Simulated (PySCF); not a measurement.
# How long does CCSD take for C4H7N?

C4H7N (SMILES NCC1C=C1) has 12 atoms, and is taken here as neutral and with spin multiplicity 1. A run at the CCSD/6-31G* level (84 basis functions) took 2.0 min in PySCF, on 1 thread of an Intel Xeon at 2.5 GHz (Skylake/Cascade Lake). Every run below took under five minutes.

Neighbour distances: C–N 1.46 Å, C–C 1.30 to 1.52 Å, N–H 1.01 to 1.02 Å, C–H 1.06 to 1.11 Å. Single points, computed with PySCF 2.14.0. Each run used 1 thread of an Intel Xeon at 2.5 GHz (Skylake/Cascade Lake).
- RPA@X3LYP (6-31G, 59 functions; 5 frozen orbitals; density fitting with cc-pvqz-jkfit): 21 s; energy −210.45142 hartree
- CCSD (6-31G*, 84 functions; also forces): 2.0 min; energy −210.60395 hartree, correlation energy −0.72636 hartree

No ratio is drawn from the two times, since the runs differ in settings.

The CCSD/6-31G* run was launched with `OMP_NUM_THREADS=1 python input.py`.

Times are wall-clock times, each measured once on a shared host, where other jobs can slow it. Results belong to these settings; their convergence is not shown here.
